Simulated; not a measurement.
How long does CCSD(T) take for CH3BeBrSi?

CH3BeBrSi (SMILES C=[SiH][Be][Br]) has 7 atoms, and is taken here as neutral and with spin multiplicity 1. A run at the CCSD(T)/def2-TZVP level (153 basis functions) took 38 s, on 2 threads of an Arm Neoverse V1. Every run below took under a minute.

Neighbour distances include: Be–Br 1.96 Å, Si–C 1.73 Å, Be–Si 2.14 Å, Si–H 1.49 Å. Single points, computed with an electronic-structure code. Each run used 2 threads of an Arm Neoverse V1.

Method   Basis                       Energy (hartree)  Correlation energy (hartree)  HOMO–LUMO gap (eV)  Dipole (D)  Wall time  Notes
PBE0     def2-TZVPD (186 functions)  −2917.84579       –                             4.42                0.44        5.7 s      also forces
CCSD(T)  def2-TZVP (153 functions)   −2916.31782       −0.67609                      –                   –           38 s       15 frozen orbitals

No ratio is drawn from the two times, since the runs differ in settings.

Another geometry was used too. Neighbour distances include: Be–Br 1.97 Å, Si–C 1.76 Å, Be–Si 2.14 Å, Si–H 1.47 Å. Single point, computed with an electronic-structure code. Settings: def2-SVP (88 functions); no search from other starts. r²SCAN-D4 took 1.6 s on 2 threads of an Arm Neoverse V1. Result: energy −2917.79852 hartree.

The CCSD(T)/def2-TZVP run was launched with:
    dft run input.yaml --threads 2 --pin off --max-ram 4350MiB --events-out events.jsonl --progress --plain --runs-dir runs

Times are wall-clock times, each measured once on a shared host, where other jobs can slow it. The times of the program are those of a development build of December 2026. Unless noted, its times include a search for a lower state from other starts. The results hold for the settings shown, and need not be converged.
